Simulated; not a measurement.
# How long does CCSD(T) take for Na7?

Na7 has 7 atoms, and is taken here with a charge of +1 and with spin multiplicity 1. A run at the CCSD(T)/def2-SVP level (105 basis functions) needed 33 s, on 4 threads of an Arm Neoverse N1, building on an earlier run. Every run below took under a minute.

Neighbour distances: Na–Na 3.17 to 3.85 Å. Single points, computed with an electronic-structure code. Settings: no search from other starts; started from an earlier run. Each one ran with 4 threads of an Arm Neoverse N1.

| Method | Basis | Energy (hartree) | Correlation energy (hartree) | HOMO–LUMO gap (eV) | Wall time | Notes |
| --- | --- | --- | --- | --- | --- | --- |
| BLYP | def2-TZVP (224 functions) | −1135.93971 | – | 0.85 | 8.0 s |  |
| PBE | def2-TZVP (224 functions) | −1135.14423 | – | 0.84 | 7.5 s | also forces |
| r²SCAN | def2-TZVP (224 functions) | −1135.72269 | – | 1.00 | 16 s |  |
| PBE0 | def2-TZVP (224 functions) | −1135.24110 | – | 1.78 | 14 s |  |
| ωB97X-V | def2-TZVP (224 functions) | −1135.68173 | – | 4.43 | 30 s |  |
| B2PLYP | def2-TZVP (224 functions) | −1135.45150 | – | – | 15 s | 7 frozen orbitals |
| MP2 | def2-TZVP (224 functions) | −1134.10773 | −1.23430 | – | 9.0 s | 7 frozen orbitals |
| CCSD(T) | def2-SVP (105 functions) | −1132.57523 | −0.11138 | – | 33 s | 7 frozen orbitals |

No ratio to PBE/def2-TZVP is drawn for the higher levels, since the runs differ in settings.

The CCSD(T)/def2-SVP run was launched with `dft run in.yaml --threads 4 --pin off --events-out ev --progress --plain --max-ram 4787MiB`.

Times are wall-clock times, each measured once on a shared host, where other jobs can slow it. The times of the program are those of a development build of December 2026. The results hold for the settings shown, and need not be converged.
